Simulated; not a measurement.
# BNO: results and run times by method

BNO has 3 atoms, and is taken here with a charge of +1 and with spin multiplicity 2. A run at the CCSDT(Q)/cc-pVTZ level (90 basis functions) finished in 39 s, on one NVIDIA H100 GPU and 2 threads of an AMD EPYC 7R13 (Zen 3).

Neighbour distances: N–O 1.24 Å, B–O 1.35 Å. Single points, computed with an electronic-structure code. Settings: cc-pVTZ (90 functions).

| Method | Energy (hartree) | Correlation energy (hartree) | Wall time | Hardware | Notes |
| --- | --- | --- | --- | --- | --- |
| PBE | −154.12683 | – | 6.0 s | 1 × NVIDIA H100 + 2 threads, AMD EPYC 7R13 (Zen 3) | unrestricted |
| revPBE | −154.26613 | – | 4.6 s | 1 × NVIDIA H100 + 2 threads, AMD EPYC 7R13 (Zen 3) | unrestricted |
| r²SCAN | −154.22267 | – | 5.5 s | 1 × NVIDIA H100 + 2 threads, AMD EPYC 7R13 (Zen 3) | unrestricted |
| HF | −153.55603 | – | 3.2 s | 1 thread, AMD EPYC 7R13 (Zen 3) | unrestricted |
| B3LYP | −154.29677 | – | 4.3 s | 1 × NVIDIA H100 + 2 threads, AMD EPYC 7R13 (Zen 3) | unrestricted |
| PBE0 | −154.11741 | – | 3.7 s | 1 × NVIDIA H100 + 2 threads, AMD EPYC 7R13 (Zen 3) | unrestricted |
| ωB97M-V | −154.24631 | – | 6.5 s | 1 × NVIDIA H100 + 2 threads, AMD EPYC 7R13 (Zen 3) | unrestricted |
| B2PLYP | −154.18198 | – | 5.5 s | 1 × NVIDIA H100 + 2 threads, AMD EPYC 7R13 (Zen 3) | 3 frozen orbitals; unrestricted |
| RPA@PBE | −154.20896 | −0.73000 | 4.4 s | 1 × NVIDIA H100 + 2 threads, AMD EPYC 7R13 (Zen 3) | 3 frozen orbitals; unrestricted |
| CCSD(T) | −153.97903 | −0.49272 | 6.5 s | 1 × NVIDIA H100 + 2 threads, AMD EPYC 7R13 (Zen 3) | 3 frozen orbitals; restricted open-shell |
| CCSDT(Q) | −153.98123 | −0.49492 | 39 s | 1 × NVIDIA H100 + 2 threads, AMD EPYC 7R13 (Zen 3) | 3 frozen orbitals; restricted open-shell |

No ratio to PBE is drawn for the higher levels, because of different settings or searches for a lower state. ⟨S²⟩ of the unrestricted determinant reaches 1.77, against 0.75 for a pure spin state. CCSDT(Q) lies 2.20 millihartree below CCSD(T).

The CCSDT(Q) run was launched with `dft run in.yaml --threads 2 --pin off --events-out ev --progress --plain --max-ram 16896MiB --backend cuda --devices 0, --max-vram 18GiB`.

Each time is the wall time of a single run on a shared host, where other jobs can slow it. Other jobs may have used the GPU too. The program was a development build of December 2026, and later builds may differ in speed. Unless noted, its times include a search for a lower state from other starts. Results belong to these settings; their convergence is not shown here.
